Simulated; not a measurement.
# Timings for SnGe62: PBEsol and HSE06

The system is a supercell of composition SnGe62 with a charge of +1 per cell. A run at the HSE06 level (63 atoms, 1×1×1 shifted k mesh) finished in 2.8 min, on one NVIDIA H100 GPU and 4 threads of an AMD EPYC 7R13 (Zen 3). Every run below took under five minutes.

Cell: 63 atoms, edges of 11.351 Å, angles of 90°, 23.22 Å³ per atom. Single point with forces, populations and analysis of states, computed with an electronic-structure code. Settings: plane waves to 420 eV with PAW; a 1×1×1 shifted k mesh; spin-polarised; symmetry off. HSE06 took 2.8 min on one NVIDIA H100 GPU and 4 threads of an AMD EPYC 7R13 (Zen 3). Result: largest force 0.479 eV/Å.

At one k point in this cell, the results of HSE06 may be off.

Starting cell: 63 atoms, edges of 11.351 Å, angles of 90°, 23.22 Å³ per atom. Its atoms' positions may differ from those above. Relaxation of the atoms, computed with an electronic-structure code. Further output: populations and fields on a grid. Settings: plane waves to 420 eV with PAW; a 1×1×1 shifted k mesh; spin-polarised; symmetry off. PBEsol took 25 s on one NVIDIA H100 GPU and 4 threads of an AMD EPYC 7R13 (Zen 3). Result: gap 0.02 eV, net moment 0.80 μB.

The HSE06 run was launched with `dft run in.yaml --threads 4 --pin off --max-ram 42750MiB --runs-dir r --events-out ev --progress --plain --backend cuda --devices 0, --max-vram 37GiB`.

Each time is the wall time of a single run on a shared host, where other jobs can slow it. Other jobs may have used the GPU too. The program was a development build of December 2026, and later builds may differ in speed. With spin, its times can include a search for a lower state. Gaps lie between the cell's highest filled and lowest empty level on the k mesh. Results belong to these settings; their convergence is not shown here.
